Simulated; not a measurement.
# How long does PBE0 take for GaH2OCl2F?

GaH2OCl2F has 7 atoms, and is taken here as neutral and with spin multiplicity 1. A geometry optimisation at the PBE0/def2-SVP level (106 basis functions) took 69 s, on 2 threads of an Arm Neoverse V1. Every run below took under five minutes.

Neighbour distances at the start: Ga–Cl 2.12 to 2.13 Å, Ga–O 1.79 Å, F–H 0.93 Å, O–H 0.96 Å. No bond of normal length joins GaHOCl2 and HF, which come within 2.20 Å. Geometry optimisation, run with an electronic-structure code. Settings: def2-SVP (106 functions). PBE0 took 69 s on 2 threads of an Arm Neoverse V1. Result: energy −3020.30855 hartree, dipole 4.45 D.

Neighbour distances at the start: Ga–Cl 2.14 Å, Ga–O 1.85 Å, F–H 0.92 Å, O–H 0.98 Å. No bond of normal length joins GaHOCl2 and HF, which come within 2.26 Å. Geometry optimisation, run with an electronic-structure code. Settings: def2-SVP (106 functions). PBE took 44 s on 2 threads of an Arm Neoverse V1. Result: energy −3020.18764 hartree, dipole 3.97 D.

The PBE0 run was launched with `dft run input.yaml --threads 2 --pin off --max-ram 3072MiB --backend cpu --events-out ev --progress --plain --runs-dir out`.

Times are wall-clock times, each measured once on a host shared with other jobs, which makes it rough. The times of the program are those of a development build of December 2026. Unless noted, its times include a search for a lower state from other starts. Results belong to these settings; their convergence is not shown here.
